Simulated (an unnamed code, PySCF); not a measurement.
# C3H2N: results and run times by method

C3H2N (SMILES C#C[N+]#C) has 6 atoms, and is taken here with a charge of +1 and with spin multiplicity 1. A run at the CCSD(T)/def2-TZVPP level (152 basis functions) took 11 s in the unnamed code, on 1 thread of an Intel Xeon Platinum 8259CL (Cascade Lake).

Neighbour distances: C–N 1.15 to 1.30 Å, C–C 1.21 Å, C–H 1.08 to 1.09 Å. Single points, computed with the unnamed code. Each run used 1 thread of an Intel Xeon Platinum 8259CL (Cascade Lake).

| Method | Basis | Energy (hartree) | Correlation energy (hartree) | HOMO–LUMO gap (eV) | Wall time | Notes |
| --- | --- | --- | --- | --- | --- | --- |
| PBE0 | def2-TZVPD (166 functions) | −169.69712 | – | 6.33 | 4.5 s | also forces |
| CCSD(T) | def2-TZVPP (152 functions) | −169.54790 | −0.67291 | – | 11 s | 4 frozen orbitals |

No cost ratio is given, since the runs differ in settings.

Neighbour distances: C–N 1.15 to 1.30 Å, C–C 1.21 Å, C–H 1.08 to 1.09 Å. Single points, run with PySCF 2.14.0 (with in-house routines). Settings: def2-TZVP (136 functions); density fitting.

| Method | Energy (hartree) | HOMO–LUMO gap (eV) |
| --- | --- | --- |
| OPBE | −169.83056 | 4.40 |
| HF | −168.87487 | 12.56 |
| PBE0-D3(BJ) | −169.69994 | 6.36 |

No ratio to OPBE is drawn for PBE0-D3(BJ), because of a very short run.

The CCSD(T)/def2-TZVPP run was launched with `dft run input.yaml --threads 1 --pin off --max-ram 2610MiB --events-out events.jsonl --progress --plain --runs-dir runs`.

Times are wall-clock times, each measured once on a host shared with other jobs, which makes it rough. The times of the unnamed code are those of a development build of December 2026. Unless noted, its times include a search for a lower state from other starts. Results belong to these settings; their convergence is not shown here.
